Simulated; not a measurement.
# What PBE and CCSD(T) cost for CH5AlB

CH5AlB has 8 atoms, and is taken here as neutral and with spin multiplicity 2. A run at the CCSD(T)/def2-TZVPP level (174 basis functions) needed 83 s, on 2 threads of an Arm Neoverse V1. Every run below took under five minutes.

Neighbour distances include: Al–B 2.06 Å, B–C 1.57 Å, Al–H 1.60 Å, C–H 1.09 to 1.10 Å. Single points, computed with an electronic-structure code. Settings: def2-TZVPP (174 functions); unrestricted. Each one ran with 2 threads of an Arm Neoverse V1.
- PBE-D4: 3.2 s; energy −308.10426 hartree
- r²SCAN-D4: 7.0 s; energy −308.27047 hartree
- B3LYP-D4: 3.8 s; energy −308.38422 hartree
- PBE0-D4: 4.0 s; energy −308.14184 hartree
- ωB97M-V: 14 s; energy −308.27122 hartree
- CCSD(T) (7 frozen orbitals): 83 s; energy −307.73628 hartree, correlation energy −0.39540 hartree

No ratio to PBE-D4 is drawn for the higher levels, because of different settings or searches for a lower state.

The CCSD(T) run was launched with `dft run in.yaml --threads 2 --pin off --events-out ev --progress --plain --max-ram 4352MiB`.

Each time is the wall time of a single run on a host shared with other jobs, which makes it rough. The program was a development build of December 2026, and later builds may differ in speed. Unless noted, its times include a search for a lower state from other starts. The results hold for the settings shown, and need not be converged.
